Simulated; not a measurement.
# Sn5Ge3O16 at 2 levels of theory: results, times and hardware

The system is a periodic cell of composition Sn5Ge3O16. A run at the HSE06 level (72 atoms, 1×1×1 k mesh) needed 15 s, on one NVIDIA GB200 GPU and 8 threads of an Arm Neoverse V2. Every run below took under a minute.

Cell: 72 atoms, space group P1, edges of 9.276, 9.314 and 9.278 Å, angles of 90°, 11.13 Å³ per atom. Single point with forces, populations and analysis of states, computed with an electronic-structure code. Settings: plane waves to 420 eV with PAW; a 1×1×1 k mesh; no spin polarisation. HSE06 took 15 s on one NVIDIA GB200 GPU and 8 threads of an Arm Neoverse V2. Result: gap 2.81 eV, largest force 0.161 eV/Å.

Starting cell: 72 atoms, space group P1, edges of 9.279, 9.279 and 9.263 Å, angles of 90°, 11.08 Å³ per atom. Relaxation of the atoms and part of the cell, computed with an electronic-structure code. Further output: populations. Settings: plane waves to 420 eV with PAW; a 1×1×1 shifted k mesh; no spin polarisation; symmetry off. PBEsol took 6.7 s on one NVIDIA GB200 GPU and 8 threads of an Arm Neoverse V2. Result: relaxed volume 11.13 Å³/atom, gap 2.23 eV.

The HSE06 run was launched with `dft run in.yaml --threads 8 --pin off --max-ram 118750MiB --runs-dir r --events-out ev --progress --plain --backend cuda --devices 0, --max-vram 170GiB`.

Times are wall-clock times, each measured once on a host shared with other jobs, which makes it rough. Other jobs may have used the GPU too. The program was a development build of December 2026, and later builds may differ in speed. Gaps are read on the k mesh, which can miss the band edges. The results hold for the settings shown, and need not be converged.
